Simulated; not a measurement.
Timings for CH12BNSi3: BLYP, CCSD(T) and more

CH12BNSi3 (SMILES BN([SiH2]C)[SiH2][SiH3]) has 18 atoms, and is taken here as neutral and with spin multiplicity 1. A run at the CCSD(T)/def2-SVP level (156 basis functions) needed 27 s, on 4 threads of an Arm Neoverse V2. Every run below took under a minute.

Neighbour distances include: Si–Si 2.35 Å, Si–N 1.76 Å, Si–C 1.86 Å, B–N 1.41 Å. Single points, run with an electronic-structure code. Each run used 4 threads of an Arm Neoverse V2.

Method     Basis                       Energy (hartree)  Correlation energy (hartree)  HOMO–LUMO gap (eV)  Dipole (D)  Wall time  Notes
BLYP-D4    def2-TZVPP (387 functions)  −993.49904        –                             5.13                –           5.5 s
revPBE-D4  def2-TZVPP (387 functions)  −993.36700        –                             5.16                –           6.0 s
B97M-V     def2-TZVPP (387 functions)  −993.33566        –                             5.63                –           24 s
r²SCAN-D4  def2-TZVPP (387 functions)  −993.39720        –                             5.64                1.08        12 s       also forces
HSE06-D4   def2-TZVPP (387 functions)  −993.00983        –                             6.37                –           10 s
LC-ωPBE    def2-TZVPP (387 functions)  −993.20033        –                             11.92               –           7.5 s
PBE0-D4    def2-TZVPP (387 functions)  −993.03901        –                             7.14                –           9.5 s
PBE-QIDH   def2-TZVPP (387 functions)  −992.75701        –                             –                   –           16 s       18 frozen orbitals
MP2        def2-TZVPP (387 functions)  −991.81832        −0.86947                      –                   –           11 s       18 frozen orbitals
RPA@PBE    def2-TZVPP (387 functions)  −992.45885        −1.59270                      –                   –           16 s       18 frozen orbitals
CCSD(T)    def2-SVP (156 functions)    −991.31805        −0.81845                      –                   –           27 s       18 frozen orbitals

On like hardware and at like settings, PBE-QIDH/def2-TZVPP took about 2.9 times as long as BLYP-D4/def2-TZVPP, MP2/def2-TZVPP about 2.0 times and RPA@PBE/def2-TZVPP about 2.8 times. No ratio to BLYP-D4/def2-TZVPP is drawn for r²SCAN-D4/def2-TZVPP or CCSD(T)/def2-SVP, since the runs differ in settings.

The CCSD(T)/def2-SVP run was launched with:
    dft run in.yaml --threads 4 --pin off --events-out ev --progress --plain --max-ram 11315MiB

Times are wall-clock times, each measured once on a shared host, where other jobs can slow it. The program was a development build of December 2026, and later builds may differ in speed. Unless noted, its times include a search for a lower state from other starts. The results hold for the settings shown, and need not be converged.
